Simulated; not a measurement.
# What HF and r²SCAN cost for CH3BBrClSi

CH3BBrClSi (SMILES BC=[Si](Cl)Br) has 8 atoms, and is taken here as neutral and with spin multiplicity 1. A run at the r²SCAN-D4/def2-SVP level (111 basis functions) finished in 2.0 s, on 2 threads of an Arm Neoverse V2. Every run below took under ten seconds.

Neighbour distances include: Si–Br 2.22 Å, Si–Cl 1.99 Å, Si–C 1.78 Å, B–C 1.51 Å. Single points, computed with an electronic-structure code. Hardware for each run: 2 threads of an Arm Neoverse V2.
- r²SCAN-D4 (def2-SVP, 111 functions; no search from other starts): 2.0 s; energy −3387.94681 hartree
- HF (STO-3G, 49 functions): 0.22 s; energy −3348.38383 hartree

No cost ratio is given, since the runs differ in settings.

The r²SCAN-D4/def2-SVP run was launched with `dft run input.yaml --threads 2 --pin off --max-ram 4350MiB --events-out events.jsonl --progress --plain --runs-dir runs`.

Each time is the wall time of a single run on a host shared with other jobs, which makes it rough. The program was a development build of December 2026, and later builds may differ in speed. Unless noted, its times include a search for a lower state from other starts. Results belong to these settings; their convergence is not shown here.
